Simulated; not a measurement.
# What HF and r²SCAN cost for BSi2H5F2

BSi2H5F2 (SMILES [BH3-][SiH+][SiH](F)F) has 10 atoms, and is taken here as neutral and with spin multiplicity 1. A run at the r²SCAN-D4/def2-SVP level (103 basis functions) took 0.90 s, on 2 threads of an Intel Xeon 6975P-C (Granite Rapids). Every run below took under ten seconds.

Neighbour distances include: Si–Si 2.31 Å, Si–F 1.61 Å, B–Si 1.96 Å, Si–H 1.46 to 1.50 Å. Single points, run with an electronic-structure code. Each run used 2 threads of an Intel Xeon 6975P-C (Granite Rapids).
- r²SCAN-D4 (def2-SVP, 103 functions; no search from other starts): 0.90 s; energy −806.03633 hartree, HOMO–LUMO gap 2.77 eV
- HF (STO-3G, 38 functions): 0.12 s; energy −794.51998 hartree

No ratio is drawn from the two times, since the runs differ in settings.

The r²SCAN-D4/def2-SVP run was launched with `dft run input.yaml --threads 2 --pin off --max-ram 4350MiB --events-out events.jsonl --progress --plain --runs-dir runs`.

Each time is the wall time of a single run on a shared host, where other jobs can slow it. The program was a development build of December 2026, and later builds may differ in speed. Unless noted, its times include a search for a lower state from other starts. The results hold for the settings shown, and need not be converged.
